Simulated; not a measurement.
# How long does r²SCAN take for B2PNH?

B2PNH (SMILES B1B2P=[N+]12) has 5 atoms, and is taken here with a charge of +1 and with spin multiplicity 1. A run at the r²SCAN-D4/def2-SVP level (65 basis functions) needed 1.1 s, on 1 thread of an Arm Neoverse V2.

Neighbour distances include: P–N 1.61 Å, B–P 1.83 Å, B–N 1.42 to 1.54 Å, B–B 1.58 Å. Single points, computed with an electronic-structure code. Hardware for each run: 1 thread of an Arm Neoverse V2.

| Method | Basis | Energy (hartree) | Wall time | Notes |
| --- | --- | --- | --- | --- |
| r²SCAN-D4 | def2-SVP (65 functions) | −445.71906 | 1.1 s | no search from other starts |
| HF | STO-3G (25 functions) | −439.65656 | 0.10 s |  |

No ratio is drawn from the two times, since the runs differ in settings.

The r²SCAN-D4/def2-SVP run was launched with `dft run input.yaml --threads 1 --pin off --max-ram 2610MiB --events-out events.jsonl --progress --plain --runs-dir runs`.

Each time is the wall time of a single run on a shared host, where other jobs can slow it. The program was a development build of December 2026, and later builds may differ in speed. Unless noted, its times include a search for a lower state from other starts. The results hold for the settings shown, and need not be converged.
